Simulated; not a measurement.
What PBE and r²SCAN cost for CuGa3

The system is a crystal of composition CuGa3. A run at the r²SCAN level (8 atoms, 8×8×4 k mesh) needed 59 s, on 1 thread of an Intel Xeon Platinum 8259CL (Cascade Lake). Every run below took under a minute.

Cell: 8 atoms, space group P4/nmm, edges of 4.003, 4.003 and 8.631 Å, angles of 90°, 17.29 Å³ per atom. Single points with forces and stress, run with an electronic-structure code. Settings: no spin polarisation. Hardware for each run: 1 thread of an Intel Xeon Platinum 8259CL (Cascade Lake).

Method  Basis        k mesh  Gap (eV)  Pressure (GPa)  Largest force (eV/Å)  Wall time
PBE     PAW, 420 eV  6×6×4   none      0.2             0.075                 18 s
r²SCAN  PAW, 500 eV  8×8×4   none      −3.7            0.104                 59 s

No cost ratio is given, since the runs differ in settings.

The r²SCAN run was launched with:
    dft run input.yaml --threads 1 --pin off --max-ram 2560MiB --backend cpu --events-out ev --progress --plain --runs-dir out

Times are wall-clock times, each measured once on a host shared with other jobs, which makes it rough. The times of the program are those of a development build of December 2026. The results hold for the settings shown, and need not be converged.
